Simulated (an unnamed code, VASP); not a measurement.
In16As16: results and run times by method

The system is a slab of composition In16As16. A run at the HSE06 level (32 atoms, 3×4×1 k mesh) needed 98 s in the unnamed code, on one NVIDIA GB300 GPU and 8 threads of an Arm Neoverse V2.

Cell: 32 atoms, edges of 7.057, 4.296 and 40.283 Å, angles of 90°. Single point with forces, populations and analysis of states, computed with the unnamed code. Settings: plane waves to 420 eV with PAW; a 3×4×1 k mesh; no spin polarisation. HSE06 took 98 s on one NVIDIA GB300 GPU and 8 threads of an Arm Neoverse V2. Result: gap 0.77 eV, largest force 0.102 eV/Å.

The cell is the same as above. Single point with forces, stress and fields on a grid, computed with VASP 6.6.1. Settings: plane waves to 400 eV with PAW (As, In_d); a 4×6×1 k mesh; no spin polarisation. PBEsol result: gap 0.11 eV, largest force 0.028 eV/Å.

The HSE06 run was launched with:
    dft run in.yaml --threads 8 --pin off --max-ram 118750MiB --runs-dir r --events-out ev --progress --plain --backend cuda --devices 0,

Each time is the wall time of a single run on a host shared with other jobs, which makes it rough. Other jobs may have used the GPU too. The times of the unnamed code are those of a development build of December 2026. Gaps lie between the cell's highest filled and lowest empty level on the k mesh. The results hold for the settings shown, and need not be converged.
